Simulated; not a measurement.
# Timings for C2H4AlO: PBE, CCSD(T) and more

C2H4AlO has 8 atoms, and is taken here with a charge of −1 and with spin multiplicity 1. A run at the CCSD(T)/def2-TZVPPD level (230 basis functions) finished in 98 s, on 2 threads of an Arm Neoverse V2. Every run below took under five minutes.

Neighbour distances: Al–C 1.91 to 2.31 Å, C–C 1.35 Å, O–H 0.96 to 1.02 Å, C–H 1.09 to 1.15 Å. No bond of normal length joins H2O and C2H2Al, which come within 1.81 Å. Single points, computed with an electronic-structure code. Settings: def2-TZVPPD (230 functions). Hardware for each run: 2 threads of an Arm Neoverse V2.
- PBE-D4: 2.7 s; energy −395.98174 hartree
- r²SCAN-D4: 5.5 s; energy −396.17719 hartree
- B3LYP-D4: 3.4 s; energy −396.32996 hartree
- PBE0-D4: 3.6 s; energy −396.00137 hartree, HOMO–LUMO gap 3.83 eV
- ωB97M-V: 11 s; energy −396.21298 hartree
- CCSD(T) (8 frozen orbitals): 98 s; energy −395.55516 hartree, correlation energy −0.73173 hartree

At the same numerical settings on the same kind of machine, r²SCAN-D4 took about 2.0 times as long as PBE-D4, ωB97M-V about 4.1 times and CCSD(T) about 36 times.

The CCSD(T) run was launched with `dft run in.yaml --threads 2 --pin off --events-out ev --progress --plain --max-ram 4352MiB`.

Each time is the wall time of a single run on a host shared with other jobs, which makes it rough. The program was a development build of December 2026, and later builds may differ in speed. Unless noted, its times include a search for a lower state from other starts. Results belong to these settings; their convergence is not shown here.
